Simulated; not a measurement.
# How long does CCSD(T) take for C3H10OSi?

C3H10OSi (SMILES C[SiH2]C(C)O) has 15 atoms, and is taken here as neutral and with spin multiplicity 1. A run at the CCSD(T)/def2-TZVPP level (306 basis functions) needed 18 min, on 4 threads of an Arm Neoverse V1.

Neighbour distances include: Si–C 1.87 to 1.90 Å, C–O 1.43 Å, C–C 1.51 Å, Si–H 1.49 to 1.50 Å. Single points, computed with an electronic-structure code. Each one ran with 4 threads of an Arm Neoverse V1.

| Method | Basis | Energy (hartree) | Correlation energy (hartree) | HOMO–LUMO gap (eV) | Dipole (D) | Wall time | Notes |
| --- | --- | --- | --- | --- | --- | --- | --- |
| LDA | def2-TZVPP (306 functions) | −482.28491 | – | 5.47 | – | 1.8 s |  |
| revPBE-D4 | def2-TZVPP (306 functions) | −485.04962 | – | 5.62 | – | 2.9 s |  |
| B97M-V | def2-TZVPP (306 functions) | −485.04725 | – | 6.19 | – | 14 s |  |
| r²SCAN-D4 | def2-TZVPP (306 functions) | −485.00326 | – | 6.37 | 1.76 | 7.0 s | also forces |
| HSE06-D4 | def2-TZVPP (306 functions) | −484.77890 | – | 7.09 | – | 4.8 s |  |
| LC-ωPBE | def2-TZVPP (306 functions) | −484.93990 | – | 12.70 | – | 3.8 s |  |
| PBE0-D4 | def2-TZVPP (306 functions) | −484.79751 | – | 7.87 | – | 4.3 s |  |
| B2PLYP | def2-TZVPP (306 functions) | −484.85211 | – | – | – | 8.5 s | 9 frozen orbitals |
| MP2 | def2-QZVPP (598 functions) | −484.29038 | −0.96357 | – | – | 44 s | 9 frozen orbitals |
| RPA@PBE | def2-TZVPP (306 functions) | −484.77463 | −1.52347 | – | – | 9.5 s | 9 frozen orbitals |
| CCSD(T) | def2-TZVPP (306 functions) | −484.30171 | −0.99331 | – | – | 18 min | 9 frozen orbitals |

On like hardware and at like settings, B2PLYP/def2-TZVPP took about 4.8 times as long as LDA/def2-TZVPP, RPA@PBE/def2-TZVPP about 5.4 times and CCSD(T)/def2-TZVPP about 630 times. No ratio to LDA/def2-TZVPP is drawn for r²SCAN-D4/def2-TZVPP or MP2/def2-QZVPP, since the runs differ in settings.

The CCSD(T)/def2-TZVPP run was launched with `dft run in.yaml --threads 4 --pin off --events-out ev --progress --plain --max-ram 10444MiB`.

Times are wall-clock times, each measured once on a host shared with other jobs, which makes it rough. The times of the program are those of a development build of December 2026. Unless noted, its times include a search for a lower state from other starts. Results belong to these settings; their convergence is not shown here.
